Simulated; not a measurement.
# What PBE0 and CCSD(T) cost for C2H5BFGa

C2H5BFGa has 10 atoms, and is taken here as neutral and with spin multiplicity 1. A run at the CCSD(T)/def2-SVP level (113 basis functions) needed 12 s, on 2 threads of an Arm Neoverse V2. Every run below took under a minute.

Neighbour distances include: Ga–F 2.18 Å, Ga–B 2.45 Å, B–F 1.49 Å, C–C 1.35 Å. Single points, run with an electronic-structure code. Hardware for each run: 2 threads of an Arm Neoverse V2.

| Method | Basis | Energy (hartree) | Correlation energy (hartree) | HOMO–LUMO gap (eV) | Dipole (D) | Wall time | Notes |
| --- | --- | --- | --- | --- | --- | --- | --- |
| PBE0 | def2-TZVPD (250 functions) | −2128.39420 | – | 6.37 | 2.73 | 9.9 s | also forces |
| MP2 | def2-TZVPP (242 functions) | −2127.02688 | −0.90714 | – | – | 5.4 s | 13 frozen orbitals |
| CCSD(T) | def2-SVP (113 functions) | −2126.44502 | −0.81201 | – | – | 12 s | 13 frozen orbitals |

No ratio to PBE0/def2-TZVPD is drawn for MP2/def2-TZVPP or CCSD(T)/def2-SVP, since the runs differ in settings.

The CCSD(T)/def2-SVP run was launched with `dft run input.yaml --threads 2 --pin off --max-ram 4350MiB --events-out events.jsonl --progress --plain --runs-dir runs`.

Times are wall-clock times, each measured once on a host shared with other jobs, which makes it rough. The program was a development build of December 2026, and later builds may differ in speed. Unless noted, its times include a search for a lower state from other starts. The results hold for the settings shown, and need not be converged.
